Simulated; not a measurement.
# Timings for ZrSiH3O4F3: PBE, CCSD(T) and more

ZrSiH3O4F3 has 12 atoms, and is taken here as neutral and with spin multiplicity 1. A run at the CCSD(T)/def2-TZVPP level needed 13 s, on one NVIDIA H100 GPU and 2 threads of an AMD EPYC 7R13 (Zen 3).

Neighbour distances: Zr–O 1.91 to 1.99 Å, Si–F 1.60 Å, Si–O 1.60 Å, O–H 0.96 Å. Single points, run with an electronic-structure code. Settings: def2-TZVPP; core potential.

| Method | Energy (hartree) | Dipole (D) | Wall time | Hardware | Notes |
| --- | --- | --- | --- | --- | --- |
| LDA | −934.33108 | 4.89 | 2.0 s | 8 threads, AMD EPYC 7R43 (Zen 3) | also forces |
| PBE-D4 | −938.89774 | 4.78 | 2.8 s | 8 threads, AMD EPYC 7R43 (Zen 3) | also forces |
| B97M-V | −939.35865 | 4.78 | 8.5 s | 8 threads, AMD EPYC 7R43 (Zen 3) | also forces |
| r²SCAN-D4 | −939.36634 | 4.82 | 4.4 s | 8 threads, AMD EPYC 7R43 (Zen 3) | also forces |
| B3LYP-D4 | −939.67783 | 4.84 | 5.4 s | 8 threads, AMD EPYC 7R43 (Zen 3) | also forces |
| PBE0-D4 | −938.88819 | 4.85 | 4.9 s | 8 threads, AMD EPYC 7R43 (Zen 3) | also forces |
| ωB97M-V | −939.37943 | 4.82 | 11 s | 8 threads, AMD EPYC 7R43 (Zen 3) | also forces |
| PBE-QIDH | −938.67538 | – | 7.4 s | 8 threads, AMD EPYC 7R43 (Zen 3) |  |
| MP2 | −938.00244 | – | 4.8 s | 8 threads, AMD EPYC 7R43 (Zen 3) |  |
| CCSD(T) | −938.07388 | – | 13 s | 1 × NVIDIA H100 + 2 threads, AMD EPYC 7R13 (Zen 3) |  |

At the same numerical settings on the same kind of machine, r²SCAN-D4 took about 1.6 times as long as PBE-D4, and ωB97M-V about 3.9 times. No ratio to PBE-D4 is drawn for PBE-QIDH, MP2 or CCSD(T), since the runs differ in hardware or settings.

The MP2 run was launched with `dft run input.yaml --threads 8 --pin off --max-ram 18432MiB --backend cpu --events-out ev --progress --plain --runs-dir out`.

Times are wall-clock times, each measured once on a host shared with other jobs, which makes it rough. Other jobs may have used the GPU too. The program was a development build of December 2026, and later builds may differ in speed. Unless noted, its times include a search for a lower state from other starts. Results belong to these settings; their convergence is not shown here.
